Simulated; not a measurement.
# C5H9FSSi at 2 levels of theory: results, times and hardware

C5H9FSSi (SMILES F[SiH2]C12CCC1(S)C2) has 17 atoms, and is taken here as neutral and with spin multiplicity 1. A run at the r²SCAN-D4/def2-SVP level (165 basis functions) finished in 2.9 s, on 4 threads of an Arm Neoverse V1.

Neighbour distances include: Si–F 1.61 Å, C–S 1.79 Å, Si–C 1.87 Å, C–C 1.49 to 1.54 Å. Single points, computed with an electronic-structure code. Each one ran with 4 threads of an Arm Neoverse V1.
- r²SCAN-D4 (def2-SVP, 165 functions; no search from other starts): 2.9 s; energy −982.82806 hartree
- HF (STO-3G, 57 functions): 0.28 s; energy −969.06971 hartree

No ratio is drawn from the two times, since the runs differ in settings.

The r²SCAN-D4/def2-SVP run was launched with `dft run input.yaml --threads 4 --pin off --max-ram 7830MiB --events-out events.jsonl --progress --plain --runs-dir runs`.

Each time is the wall time of a single run on a host shared with other jobs, which makes it rough. The times of the program are those of a development build of December 2026. Unless noted, its times include a search for a lower state from other starts. The results hold for the settings shown, and need not be converged.
